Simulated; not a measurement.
# The cost of calculations on Nb2P2

Nb2P2 has 4 atoms, and is taken here with a charge of −1 and with spin multiplicity 2. A run at the PBE0-D4/def2-TZVPD level (166 basis functions) took 15 s, on 4 threads of an Arm Neoverse V1, building on an earlier run. Every run below took under a minute.

Neighbour distances: Nb–Nb 2.29 Å, Nb–P 2.34 Å. Single points, computed with an electronic-structure code. Settings: def2-TZVPD (166 functions); unrestricted; no search from other starts; core potential; started from an earlier run. Each one ran with 4 threads of an Arm Neoverse V1.
- PBE-D4: 12 s; energy −796.50257 hartree
- r²SCAN-D4: 28 s; energy −796.74805 hartree
- PBE0-D4: 15 s; energy −796.45179 hartree

No ratio to PBE-D4 is drawn for r²SCAN-D4 or PBE0-D4, because of a start from an earlier run. The highest filled level lies above zero in at least one run, where the extra charge is then held only by the finite basis.

The PBE0-D4 run was launched with `dft run in.yaml --threads 4 --pin off --events-out ev --progress --plain --max-ram 3916MiB`.

Times are wall-clock times, each measured once on a shared host, where other jobs can slow it. The times of the program are those of a development build of December 2026. The results hold for the settings shown, and need not be converged.
